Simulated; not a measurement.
# How long does CCSD(T) take for CHCl2?

CHCl2 has 4 atoms, and is taken here with a charge of +1 and with spin multiplicity 1. A run at the CCSD(T)/def2-TZVPP level (129 basis functions) needed 8.5 s, on 2 threads of an Arm Neoverse V1.

Neighbour distances: Cl–Cl 2.08 Å, C–Cl 1.52 Å, C–H 1.10 Å. Single points, run with an electronic-structure code. Settings: def2-TZVPP (129 functions). Hardware for each run: 2 threads of an Arm Neoverse V1.

| Method | Energy (hartree) | Correlation energy (hartree) | HOMO–LUMO gap (eV) | Wall time | Notes |
| --- | --- | --- | --- | --- | --- |
| PBE-D4 | −958.23162 | – | – | 1.1 s |  |
| r²SCAN-D4 | −958.55614 | – | – | 2.3 s |  |
| B3LYP-D4 | −958.66766 | – | – | 1.3 s |  |
| PBE0-D4 | −958.28259 | – | 4.53 | 1.2 s |  |
| ωB97M-V | −958.56078 | – | – | 3.9 s |  |
| CCSD(T) | −957.56742 | −0.60779 | – | 8.5 s | 11 frozen orbitals |

At the same numerical settings on the same kind of machine, r²SCAN-D4 took about 2.2 times as long as PBE-D4, ωB97M-V about 3.7 times and CCSD(T) about 8.1 times.

The CCSD(T) run was launched with `dft run in.yaml --threads 2 --pin off --events-out ev --progress --plain --max-ram 4352MiB`.

Each time is the wall time of a single run on a shared host, where other jobs can slow it. The times of the program are those of a development build of December 2026. Unless noted, its times include a search for a lower state from other starts. The results hold for the settings shown, and need not be converged.
